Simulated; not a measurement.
# AlH2O2 at 6 levels of theory: results, times and hardware

AlH2O2 (SMILES [O-][AlH][OH]) has 5 atoms, and is taken here with a charge of −1 and with spin multiplicity 1. A run at the CCSD(T)/def2-TZVPPD level (162 basis functions) took 33 s, on 2 threads of an Intel Xeon at 2.5 GHz.

Neighbour distances: Al–O 1.63 to 1.76 Å, Al–H 1.64 Å, O–H 0.96 Å. Single points, computed with an electronic-structure code. Settings: def2-TZVPPD (162 functions). Each one ran with 2 threads of an Intel Xeon at 2.5 GHz.
- PBE-D4: 2.7 s; energy −393.98439 hartree
- r²SCAN-D4: 4.4 s; energy −394.17501 hartree
- B3LYP-D4: 4.3 s; energy −394.30837 hartree
- PBE0-D4: 4.2 s; energy −393.99447 hartree, HOMO–LUMO gap 4.65 eV
- ωB97M-V: 8.6 s; energy −394.21484 hartree
- CCSD(T) (7 frozen orbitals): 33 s; energy −393.58898 hartree, correlation energy −0.62299 hartree

On like hardware and at like settings, r²SCAN-D4 took about 1.6 times as long as PBE-D4, ωB97M-V about 3.1 times and CCSD(T) about 12 times.

The CCSD(T) run was launched with `dft run in.yaml --threads 2 --pin off --events-out ev --progress --plain --max-ram 4352MiB`.

Each time is the wall time of a single run on a host shared with other jobs, which makes it rough. The program was a development build of December 2026, and later builds may differ in speed. Unless noted, its times include a search for a lower state from other starts. Results belong to these settings; their convergence is not shown here.
